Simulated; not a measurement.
# PNH2: results and run times by method

PNH2 has 4 atoms, and is taken here as neutral and with spin multiplicity 1. A run at the CCSDT(Q)/cc-pVTZ level (92 basis functions) finished in 6.0 s, on one NVIDIA H100 GPU and 2 threads of an AMD EPYC 7R13 (Zen 3). Every run below took under ten seconds.

Neighbour distances: P–N 1.68 Å, N–H 1.01 Å. Single points, computed with an electronic-structure code. Each run used 1 thread of an Intel Xeon 6975P-C (Granite Rapids).

| Method | Basis | Energy (hartree) | Correlation energy (hartree) | Dipole (D) | Wall time | Notes |
| --- | --- | --- | --- | --- | --- | --- |
| PBE | cc-pVDZ (42 functions) | −397.02439 | – | – | 1.4 s | unrestricted |
| revPBE | cc-pVDZ (42 functions) | −397.17083 | – | – | 1.4 s | unrestricted |
| r²SCAN | cc-pVDZ (42 functions) | −397.19136 | – | 2.48 | 3.0 s | unrestricted; also forces |
| HF | cc-pVDZ (42 functions) | −396.31615 | – | – | 0.42 s | unrestricted |
| B3LYP | cc-pVDZ (42 functions) | −397.26930 | – | – | 1.4 s | unrestricted |
| PBE0 | cc-pVDZ (42 functions) | −397.05667 | – | 2.41 | 1.6 s | unrestricted; also forces |
| ωB97M-V | cc-pVDZ (42 functions) | −397.20529 | – | 2.44 | 7.5 s | unrestricted; also forces |
| B2PLYP | cc-pVDZ (42 functions) | −397.06077 | – | – | 1.4 s | 6 frozen orbitals; unrestricted |
| MP2 | cc-pVDZ (42 functions) | −396.58079 | −0.28371 | – | 0.18 s | no frozen orbitals |
| RPA@PBE | cc-pVDZ (42 functions) | −396.73837 | −0.44527 | – | 1.9 s | 6 frozen orbitals; unrestricted |
| SC-NEVPT2(6,4) | STO-3G (16 functions) | −391.80502 | – | – | 0.12 s | frozen core |
| CCSD(T) | cc-pVDZ (42 functions) | −396.60909 | −0.29294 | – | 4.1 s | 6 frozen orbitals; unrestricted; also forces |
| CCSDT(Q) | cc-pVDZ (42 functions) | −396.61029 | −0.31321 | – | 2.8 s | 6 frozen orbitals |

No ratio to PBE/cc-pVDZ is drawn for the higher levels, because of different settings or searches for a lower state. ⟨S²⟩ of the unrestricted determinant reaches 0.87, against 0.00 for a pure spin state. The T1 diagnostic reaches 0.068, so coupled cluster is less dependable here than usual.

Another geometry was used too. Neighbour distances: P–N 1.63 Å, N–H 1.01 Å. Single points, run with an electronic-structure code. Settings: cc-pVTZ (92 functions).

| Method | Energy (hartree) | Correlation energy (hartree) | Wall time | Hardware | Notes |
| --- | --- | --- | --- | --- | --- |
| PBE | −397.06308 | – | 4.2 s | 1 thread, AMD EPYC 7R13 (Zen 3) | unrestricted |
| CCSD(T) | −396.72067 | −0.36586 | 7.5 s | 1 × NVIDIA H100 + 2 threads, AMD EPYC 7R13 (Zen 3) | 6 frozen orbitals; unrestricted; also forces |
| CCSDT(Q) | −396.72301 | −0.38761 | 6.0 s | 1 × NVIDIA H100 + 2 threads, AMD EPYC 7R13 (Zen 3) | 6 frozen orbitals |

No ratio to PBE is drawn for CCSD(T) or CCSDT(Q), since the runs differ in hardware and settings. ⟨S²⟩ of the unrestricted determinant reaches 0.88, against 0.00 for a pure spin state. The T1 diagnostic reaches 0.076, so coupled cluster is less dependable here than usual.

The CCSDT(Q)/cc-pVTZ run was launched with `dft run in.yaml --threads 2 --pin off --events-out ev --progress --plain --max-ram 16896MiB --backend cuda --devices 0, --max-vram 18GiB`.

Each time is the wall time of a single run on a host shared with other jobs, which makes it rough. Other jobs may have used the GPU too. The times of the program are those of a development build of December 2026. Unless noted, its times include a search for a lower state from other starts. Results belong to these settings; their convergence is not shown here.
